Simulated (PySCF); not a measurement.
# How long does PBE0 take for C5H4F3NS?

C5H4F3NS (SMILES Cc1cc(C(F)(F)F)ns1) has 14 atoms, and is taken here as neutral and with spin multiplicity 1. An NMR calculation at the PBE0/pcSseg-1 level (197 basis functions) took 36 s in PySCF, on 1 thread of an Intel Xeon Platinum 8488C (Sapphire Rapids). Every run below took under a minute.

Neighbour distances include: N–S 1.62 Å, C–S 1.73 Å, C–F 1.34 Å, C–N 1.31 Å. NMR calculations with fields on a grid, run with PySCF 2.14.0 (with in-house routines). Settings: density fitting. Hardware for each run: 1 thread of an Intel Xeon Platinum 8488C (Sapphire Rapids).

| Method | Basis | Mean C shielding (ppm) | Mean H shielding (ppm) | HOMO–LUMO gap (eV) | Wall time | Notes |
| --- | --- | --- | --- | --- | --- | --- |
| B97-D | 6-31G (102 functions) | 82.7 | 29.16 | 4.69 | 25 s |  |
| PBE0 | pcSseg-1 (197 functions) | 64.0 | 27.74 | 6.52 | 36 s | also field gradients |

No cost ratio is given, since the runs differ in settings.

Each time is the wall time of a single run on a shared host, where other jobs can slow it. Results belong to these settings; their convergence is not shown here.
